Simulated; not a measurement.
# BSiPH2F2: results and run times by method

BSiPH2F2 (SMILES FB=P[SiH2]F) has 7 atoms, and is taken here as neutral and with spin multiplicity 1. A run at the MP2/def2-TZVPP level (205 basis functions) took 9.6 s, on 1 thread of an AMD EPYC 7R43 (Zen 3).

Neighbour distances include: Si–P 2.24 Å, Si–F 1.63 Å, B–P 1.73 Å, B–F 1.28 Å. Single points, run with an electronic-structure code. Each one ran with 1 thread of an AMD EPYC 7R43 (Zen 3).

| Method | Basis | Energy (hartree) | Correlation energy (hartree) | HOMO–LUMO gap (eV) | Dipole (D) | Wall time | Notes |
| --- | --- | --- | --- | --- | --- | --- | --- |
| PBE0 | def2-TZVPD (221 functions) | −856.32341 | – | 5.87 | 1.62 | 13 s | also forces |
| MP2 | def2-TZVPP (205 functions) | −855.46751 | −0.85627 | – | – | 9.6 s | 13 frozen orbitals |
| CCSD(T) | def2-SVP (88 functions) | −854.80810 | −0.71072 | – | – | 9.3 s | 13 frozen orbitals |

No ratio to PBE0/def2-TZVPD is drawn for MP2/def2-TZVPP or CCSD(T)/def2-SVP, since the runs differ in settings.

Another geometry was used too. Neighbour distances include: Si–P 2.22 Å, Si–F 1.60 Å, B–P 1.69 Å, B–F 1.29 Å. Single point, run with an electronic-structure code. Settings: def2-SVP (88 functions); no search from other starts. r²SCAN-D4 took 2.0 s on 1 thread of an AMD EPYC 7R43 (Zen 3). Result: energy −856.13562 hartree, HOMO–LUMO gap 3.95 eV.

The MP2/def2-TZVPP run was launched with `dft run input.yaml --threads 1 --pin off --max-ram 2610MiB --events-out events.jsonl --progress --plain --runs-dir runs`.

Each time is the wall time of a single run on a host shared with other jobs, which makes it rough. The program was a development build of December 2026, and later builds may differ in speed. Unless noted, its times include a search for a lower state from other starts. The results hold for the settings shown, and need not be converged.
